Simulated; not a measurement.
# What r²SCAN and CCSD(T) cost for CCl3F3Si

CCl3F3Si (SMILES F[Si](F)(F)C(Cl)(Cl)Cl) has 8 atoms, and is taken here as neutral and with spin multiplicity 1. A run at the CCSD(T)/def2-SVP level (128 basis functions) finished in 34 s, on 2 threads of an Arm Neoverse V1. Every run below took under a minute.

Neighbour distances: C–Cl 1.78 Å, Si–F 1.59 Å, Si–C 1.89 Å. Single points, computed with an electronic-structure code. Each run used 2 threads of an Arm Neoverse V1.
- PBE0 (def2-SVPD, 194 functions; also forces): 11 s; energy −2006.26274 hartree, HOMO–LUMO gap 7.86 eV, dipole 0.83 D
- MP2 (def2-TZVPP, 292 functions; 24 frozen orbitals): 14 s; energy −2005.60061 hartree, correlation energy −1.59042 hartree
- CCSD(T) (def2-SVP, 128 functions; 24 frozen orbitals): 34 s; energy −2004.22747 hartree, correlation energy −1.24971 hartree

No ratio to PBE0/def2-SVPD is drawn for MP2/def2-TZVPP or CCSD(T)/def2-SVP, since the runs differ in settings.

Another geometry was used too. Neighbour distances: C–Cl 1.78 Å, Si–F 1.57 Å, Si–C 1.91 Å. Single point, computed with an electronic-structure code. Settings: def2-SVP (128 functions); no search from other starts. r²SCAN-D4 took 3.0 s on 2 threads of an Arm Neoverse V1. Result: energy −2006.86260 hartree, HOMO–LUMO gap 6.20 eV.

The CCSD(T)/def2-SVP run was launched with `dft run input.yaml --threads 2 --pin off --max-ram 6090MiB --events-out events.jsonl --progress --plain --runs-dir runs`.

Each time is the wall time of a single run on a host shared with other jobs, which makes it rough. The times of the program are those of a development build of December 2026. Unless noted, its times include a search for a lower state from other starts. The results hold for the settings shown, and need not be converged.
